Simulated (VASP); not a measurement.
Ti at 2 levels of theory: results, times and hardware

The system is a crystal of composition Ti. A relaxation of cell and atoms at the r²SCAN level (2 atoms, 14×14×14 k mesh) needed 13 min in VASP, with 1 MPI rank on an AMD EPYC 9R45 (Zen 5).

Starting cell: 2 atoms, space group Fd-3m, edges of 4.016 Å, angles of 60°, 22.90 Å³ per atom. Relaxations of cell and atoms, computed with VASP 6.6.1. Settings: no spin polarisation.

Method  Basis                k mesh    Relaxed volume (Å³/atom)  Gap (eV)  Wall time  Hardware
PBE     PAW (Ti_sv), 500 eV  6×6×6     22.47                     none      46 s       1 MPI rank, AMD EPYC 7R43 (Zen 3)
r²SCAN  PAW (Ti_sv), 550 eV  14×14×14  21.65                     none      13 min     1 MPI rank, AMD EPYC 9R45 (Zen 5)

No ratio is drawn from the two times, since the runs differ in hardware and settings. The time of r²SCAN includes a first relaxation with PBE, which took 44 s.

Each step of the r²SCAN run was launched with:
    mpirun -np 1 vasp_std > vasp.out

Each time is the wall time of a single run on a shared host, where other jobs can slow it. The results hold for the settings shown, and need not be converged.
